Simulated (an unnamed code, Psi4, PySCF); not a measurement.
# What PBE and CCSDTQ cost for LiF

LiF has 2 atoms, and is taken here as neutral and with spin multiplicity 1. A run at the CCSDTQ/cc-pVTZ level (60 basis functions) needed 26 s in the unnamed code, on one NVIDIA H100 GPU and 2 threads of an AMD EPYC 7R13 (Zen 3).

Neighbour distances: Li–F 1.57 Å. Single points, run with the unnamed code.

| Method | Basis | Energy (hartree) | Correlation energy (hartree) | HOMO–LUMO gap (eV) | Dipole (D) | Wall time | Hardware | Notes |
| --- | --- | --- | --- | --- | --- | --- | --- | --- |
| LDA | cc-pVTZ (60 functions) | −106.68830 | – | – | – | 0.30 s | 1 thread, AMD EPYC 7R13 (Zen 3) |  |
| PBE | cc-pVTZ (60 functions) | −107.34341 | – | 4.53 | – | 0.36 s | 1 thread, AMD EPYC 7R13 (Zen 3) |  |
| B97M-V | cc-pVTZ (60 functions) | −107.44719 | – | – | – | 1.5 s | 1 thread, AMD EPYC 7R13 (Zen 3) |  |
| r²SCAN | cc-pVTZ (60 functions) | −107.41411 | – | – | 6.17 | 0.82 s | 1 thread, AMD EPYC 7R13 (Zen 3) | also forces |
| HF | cc-pVTZ (60 functions) | −106.98011 | – | – | – | 0.12 s | 1 thread, AMD EPYC 7R13 (Zen 3) | unrestricted |
| B3LYP | cc-pVTZ (60 functions) | −107.47220 | – | – | – | 0.42 s | 1 thread, AMD EPYC 7R13 (Zen 3) |  |
| HSE06 | cc-pVTZ (60 functions) | −107.33928 | – | – | – | 0.45 s | 1 thread, AMD EPYC 7R13 (Zen 3) |  |
| r²SCAN0 | cc-pVTZ (60 functions) | −107.39864 | – | – | – | 0.66 s | 1 thread, AMD EPYC 7R13 (Zen 3) |  |
| PBE-QIDH | cc-pVTZ (60 functions) | −107.32811 | – | – | – | 0.54 s | 1 thread, AMD EPYC 7R13 (Zen 3) | 2 frozen orbitals |
| RPA@PBE | cc-pVTZ (60 functions) | −107.37224 | −0.40692 | – | – | 0.63 s | 1 thread, AMD EPYC 7R13 (Zen 3) | 2 frozen orbitals |
| CCSD(T) | cc-pVTZ (60 functions) | −107.26348 | −0.28337 | – | – | 1.2 s | 1 thread, AMD EPYC 7R13 (Zen 3) | 2 frozen orbitals; also forces |
| CCSD(T) | cc-pVQZ (110 functions) | −107.30016 | −0.30950 | – | – | 2.0 s | 1 thread, AMD EPYC 7R13 (Zen 3) | 2 frozen orbitals |
| BCCD(T) | cc-pVTZ (60 functions) | −107.26360 | −0.28349 | – | – | 0.67 s | 1 thread, AMD EPYC 7R13 (Zen 3) | 2 frozen orbitals |
| CCSDT(Q) | cc-pVTZ (60 functions) | −107.26378 | −0.28366 | – | – | 13 s | 1 thread, AMD EPYC 7R13 (Zen 3) | 2 frozen orbitals |
| CCSDTQ | cc-pVTZ (60 functions) | −107.26372 | −0.28361 | – | – | 26 s | 1 × NVIDIA H100 + 2 threads, AMD EPYC 7R13 (Zen 3) | 2 frozen orbitals |
| full CI | 6-31G (18 functions) | −107.05755 | – | – | – | 2.9 s | 1 thread, AMD EPYC 7R13 (Zen 3) | 2 frozen orbitals |

On like hardware and at like settings, CCSDT(Q)/cc-pVTZ took about 8.1 times as long as B97M-V/cc-pVTZ. No ratio to B97M-V/cc-pVTZ is drawn for the other higher levels, because of different hardware or settings or a very short run. CCSDTQ/cc-pVTZ lies 0.24 millihartree below CCSD(T)/cc-pVTZ.

Neighbour distances at the start: Li–F 1.56 Å. Geometry optimisations, computed with the unnamed code.

| Method | Basis | Energy (hartree) | Correlation energy (hartree) | Dipole (D) | Wall time | Hardware | Notes |
| --- | --- | --- | --- | --- | --- | --- | --- |
| PBE-D4 | def2-TZVPP (50 functions) | −107.34923 | – | 6.03 | 1.7 s | 1 thread, Intel Xeon Platinum 8375C (Ice Lake) |  |
| r²SCAN-D4 | def2-TZVPP (50 functions) | −107.41875 | – | 6.23 | 2.4 s | 1 thread, Intel Xeon Platinum 8375C (Ice Lake) |  |
| B3LYP-D4 | def2-TZVPP (50 functions) | −107.47803 | – | 6.14 | 1.6 s | 1 thread, Intel Xeon Platinum 8375C (Ice Lake) |  |
| B2PLYP | def2-TZVPP (50 functions) | −107.41161 | – | – | 4.1 s | 1 thread, Intel Xeon Platinum 8375C (Ice Lake) | 1 frozen orbital |
| MP2 | def2-TZVPP (50 functions) | −107.29165 | −0.30611 | – | 1.4 s | 1 thread, Intel Xeon Platinum 8375C (Ice Lake) | 1 frozen orbital |
| CCSD(T) | cc-pV(T+d)Z | −107.27823 | −0.29817 | – | 6.3 s | 2 threads, Arm Neoverse V1 | 1 frozen orbital |

No ratio to PBE-D4/def2-TZVPP is drawn for the higher levels, because of different hardware or settings or possibly different numbers of steps.

Neighbour distances: Li–F 1.56 Å. Single points, computed with Psi4 1.11. Settings: cc-pVTZ (60 functions). Each run used 1 thread of an Intel Xeon at 2.5 GHz (Skylake/Cascade Lake).

| Method | Energy (hartree) | Correlation energy (hartree) | HOMO–LUMO gap (eV) | Dipole (D) | Notes |
| --- | --- | --- | --- | --- | --- |
| PBE | −107.34332 | – | 4.55 | 5.97 |  |
| r²SCAN | −107.41404 | – | 5.56 | 6.14 | also forces |
| HF | −106.98010 | – | 12.83 | 6.44 | also forces |
| PBE0 | −107.34426 | – | 6.86 | 6.14 |  |
| B2PLYP | −107.40206 | – | – | – | 1 frozen orbital; density fitting for correlation |
| MP2 | −107.27126 | −0.29117 | – | – | 1 frozen orbital |
| MP3 | −107.26607 | −0.28598 | – | – | 1 frozen orbital |
| CCSD(T) | −107.27810 | −0.29801 | – | – | 1 frozen orbital |

No ratio to PBE is drawn for the higher levels, since the runs differ in settings. MP2 gives 98 % of the correlation energy of CCSD(T). A busy host probably lengthened the run of CCSD(T).

The geometry is the same as just above. Single points, run with PySCF 2.14.0.

| Method | Basis | Energy (hartree) | Correlation energy (hartree) | HOMO–LUMO gap (eV) | Dipole (D) | Hardware | Notes |
| --- | --- | --- | --- | --- | --- | --- | --- |
| PBE | cc-pVTZ (60 functions) | −107.34302 | – | 4.52 | 5.91 | 1 thread, Arm Neoverse V1 |  |
| r²SCAN | cc-pVTZ (60 functions) | −107.41386 | – | 5.52 | 6.09 | 1 thread, Arm Neoverse V1 |  |
| B3LYP | cc-pVTZ (60 functions) | −107.47189 | – | 6.31 | 6.04 | 1 thread, Arm Neoverse V1 |  |
| B2PLYP | cc-pVTZ (60 functions) | −107.40193 | – | – | – | 1 thread, Arm Neoverse V1 | 1 frozen orbital |
| MP2 | 6-311++G(2d,2p) (54 functions) | −107.24561 | −0.26776 | – | – | 1 thread, Arm Neoverse V1 | 1 frozen orbital |
| CISD | STO-3G (10 functions) | −105.42286 | −0.05990 | – | – | 1 thread, Intel Xeon Platinum 8259CL (Cascade Lake) | 1 frozen orbital |
| CCSD(T) | cc-pVTZ (60 functions) | −107.27843 | −0.29832 | – | – | 1 thread, Arm Neoverse V1 | 1 frozen orbital |
| CCSDT | cc-pVTZ (60 functions) | −107.27844 | −0.29832 | – | – | 1 thread, Arm Neoverse V1 | 1 frozen orbital |

The CCSDTQ/cc-pVTZ run was launched with `dft run in.yaml --threads 2 --pin off --events-out ev --progress --plain --max-ram 24576MiB --backend cuda --devices 0, --max-vram 18GiB`.

Times are wall-clock times, each measured once on a host shared with other jobs, which makes it rough. Other jobs may have used the GPU too. The unnamed code was a development build of December 2026, and later builds may differ in speed. Unless noted, its times include a search for a lower state from other starts. The results hold for the settings shown, and need not be converged.
